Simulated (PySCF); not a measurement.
# C4H5BO2 at 5 levels of theory: results, times and hardware

C4H5BO2 (SMILES C#CB1OCCO1) has 12 atoms, and is taken here as neutral and with spin multiplicity 1. An NMR calculation at the B3LYP/pcSseg-1 level (144 basis functions) finished in 11 s in PySCF, on 1 thread of an Arm Neoverse V2.

Neighbour distances include: C–O 1.42 Å, B–O 1.36 Å, C–C 1.21 to 1.54 Å, B–C 1.53 Å. NMR calculations, run with PySCF 2.14.0 (with in-house routines). Settings: pcSseg-1 (144 functions); density fitting. Hardware for each run: 1 thread of an Arm Neoverse V2.

| Method | Mean C shielding (ppm) | Mean H shielding (ppm) | HOMO–LUMO gap (eV) | Wall time |
| --- | --- | --- | --- | --- |
| KT3 | 108.9 | 27.50 | 5.39 | 16 s |
| PBE | 100.6 | 27.34 | 5.19 | 16 s |
| B3LYP | 100.3 | 27.60 | 7.19 | 11 s |
| PBE0 | 105.1 | 27.48 | 7.66 | 10 s |
| WP04 | 95.7 | 27.93 | 6.61 | 11 s |

At the same numerical settings on the same kind of machine, PBE0 took about 0.65 times as long as PBE. A ratio under one can come from fewer iterations or a quieter host.

Times are wall-clock times, each measured once on a host shared with other jobs, which makes it rough. Results belong to these settings; their convergence is not shown here.
